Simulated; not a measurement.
Cs3TlI6 at 2 levels of theory: results, times and hardware

The system is a crystal of composition Cs3TlI6. A run at the r²SCAN level (10 atoms, 4×4×4 k mesh) needed 1.9 min, on 2 threads of an Intel Xeon at 2.5 GHz (Skylake/Cascade Lake). Every run below took under five minutes.

Cell: 10 atoms, space group Fm-3m, edges of 9.375 Å, angles of 60°, 58.27 Å³ per atom. Single points with forces, stress, Bader charges and fields on a grid, run with an electronic-structure code. Settings: a 4×4×4 k mesh; no spin polarisation.

Method  Basis        Gap (eV)  Pressure (GPa)  Largest force (eV/Å)  Wall time  Hardware
PBE     PAW, 420 eV  0.80      0.0             0.004                 2.1 min    1 thread, Arm Neoverse N1
r²SCAN  PAW, 500 eV  1.06      −0.4            0.092                 1.9 min    2 threads, Intel Xeon at 2.5 GHz (Skylake/Cascade Lake)

No ratio is drawn from the two times, since the runs differ in hardware and settings.

The r²SCAN run was launched with:
    dft run input.yaml --threads 2 --pin off --max-ram 4096MiB --backend cpu --events-out ev --progress --plain --runs-dir out

Each time is the wall time of a single run on a shared host, where other jobs can slow it. The program was a development build of December 2026, and later builds may differ in speed. Gaps are read on the k mesh, which can miss the band edges. Results belong to these settings; their convergence is not shown here.
